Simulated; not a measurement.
AgSn at 2 levels of theory: results, times and hardware

The system is a crystal of composition AgSn. A relaxation of cell and atoms at the r²SCAN level (4 atoms, 12×12×8 k mesh) needed 73 s, on 1 thread of an Intel Xeon 6975P-C (Granite Rapids). Every run below took under five minutes.

Starting cell: 4 atoms, space group P6_3/mmc, edges of 4.382, 4.382 and 5.593 Å, angles of 90°, 90° and 120°, 23.25 Å³ per atom. Relaxation of cell and atoms, computed with an electronic-structure code. Settings: plane waves to 500 eV with PAW; a 12×12×8 k mesh; no spin polarisation. r²SCAN took 73 s on 1 thread of an Intel Xeon 6975P-C (Granite Rapids). Result: relaxed volume 23.12 Å³/atom, no gap.

Starting cell: 4 atoms, space group P6_3/mmc, edges of 4.336, 4.336 and 5.230 Å, angles of 90°, 90° and 120°, 21.29 Å³ per atom. Relaxation of cell and atoms, computed with an electronic-structure code. Settings: plane waves to 420 eV with PAW; a 6×6×4 k mesh; no spin polarisation. PBE took 14 s on 1 thread of an AMD EPYC 7R43 (Zen 3). Result: relaxed volume 23.91 Å³/atom, no gap.

The r²SCAN run was launched with:
    dft run input.yaml --threads 1 --pin off --max-ram 2560MiB --backend cpu --events-out ev --progress --plain --runs-dir out

Each time is the wall time of a single run on a host shared with other jobs, which makes it rough. The times of the program are those of a development build of December 2026. Results belong to these settings; their convergence is not shown here.
